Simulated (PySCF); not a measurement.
# What PBE and PBE0 cost for C3HBrFPS

C3HBrFPS (SMILES Fc1pcsc1Br) has 8 atoms, and is taken here as neutral and with spin multiplicity 1. An NMR calculation at the PBE0/pcSseg-1 level (162 basis functions) took 25 s in PySCF, on 1 thread of an Arm Neoverse V1. Every run below took under a minute.

Neighbour distances include: C–Br 1.89 Å, C–S 1.71 to 1.72 Å, C–P 1.70 to 1.78 Å, C–F 1.34 Å. NMR calculations with field gradients, computed with PySCF 2.14.0 (with in-house routines). Settings: density fitting.

| Method | Basis | Mean C shielding (ppm) | Mean H shielding (ppm) | HOMO–LUMO gap (eV) | Wall time | Hardware | Notes |
| --- | --- | --- | --- | --- | --- | --- | --- |
| PBE | def2-SVPD (183 functions) | 40.7 | 23.07 | 3.58 | 38 s | 1 thread, Arm Neoverse N1 | continuum solvent, chloroform; also a triplet excitation |
| PBE0 | pcSseg-1 (162 functions) | 23.0 | 23.19 | 5.34 | 25 s | 1 thread, Arm Neoverse V1 |  |

No cost ratio is given, since the runs differ in hardware and settings.

Each time is the wall time of a single run on a host shared with other jobs, which makes it rough. The results hold for the settings shown, and need not be converged.
